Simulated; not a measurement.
# BP2 at 2 levels of theory: results, times and hardware

The system is a crystal of composition BP2. A run at the r²SCAN level (6 atoms, 12×12×4 k mesh) needed 23 s, on 1 thread of an Intel Xeon at 2.7 GHz. Every run below took under five minutes.

Cell: 6 atoms, space group P-3m1, edges of 3.281, 3.281 and 9.493 Å, angles of 90°, 90° and 120°, 14.75 Å³ per atom. Single points with forces and stress, run with an electronic-structure code. Settings: a 12×12×4 k mesh; no spin polarisation. Each one ran with 1 thread of an Intel Xeon at 2.7 GHz.

| Method | Basis | Gap (eV) | Pressure (GPa) | Largest force (eV/Å) | Wall time | Notes |
| --- | --- | --- | --- | --- | --- | --- |
| PBE | PAW, 420 eV | none | 0.0 | 0.006 | 99 s | also bands on a path, DOS, Bader charges, populations and fields on a grid |
| r²SCAN | PAW, 500 eV | none | −1.2 | 0.243 | 23 s |  |

No ratio is drawn from the two times, since the runs differ in settings.

The r²SCAN run was launched with `dft run input.yaml --threads 1 --pin off --max-ram 2560MiB --backend cpu --events-out ev --progress --plain --runs-dir out`.

Each time is the wall time of a single run on a shared host, where other jobs can slow it. The program was a development build of December 2026, and later builds may differ in speed. The results hold for the settings shown, and need not be converged.
